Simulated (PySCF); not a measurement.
# C5H8BF at 2 levels of theory: results, times and hardware

C5H8BF (SMILES BC=C(C)C=CF) has 15 atoms, and is taken here as neutral and with spin multiplicity 1. An NMR calculation at the PBE0/pcSseg-1 level (159 basis functions) finished in 20 s in PySCF, on 1 thread of an Arm Neoverse V1. Every run below took under a minute.

Neighbour distances include: C–F 1.34 Å, C–C 1.33 to 1.49 Å, B–C 1.53 Å, C–H 1.08 to 1.09 Å. NMR calculations with field gradients, run with PySCF 2.14.0 (with in-house routines). Settings: pcSseg-1 (159 functions); density fitting. Each one ran with 1 thread of an Arm Neoverse V1.

| Method | Mean C shielding (ppm) | Mean H shielding (ppm) | HOMO–LUMO gap (eV) | Wall time | Notes |
| --- | --- | --- | --- | --- | --- |
| PBE0 | 61.3 | 26.50 | 4.84 | 20 s | also a triplet excitation |
| ωB97X-D | 61.8 | 26.69 | 8.28 | 21 s |  |

No ratio is drawn from the two times, since the runs differ in settings.

Each time is the wall time of a single run on a shared host, where other jobs can slow it. The results hold for the settings shown, and need not be converged.
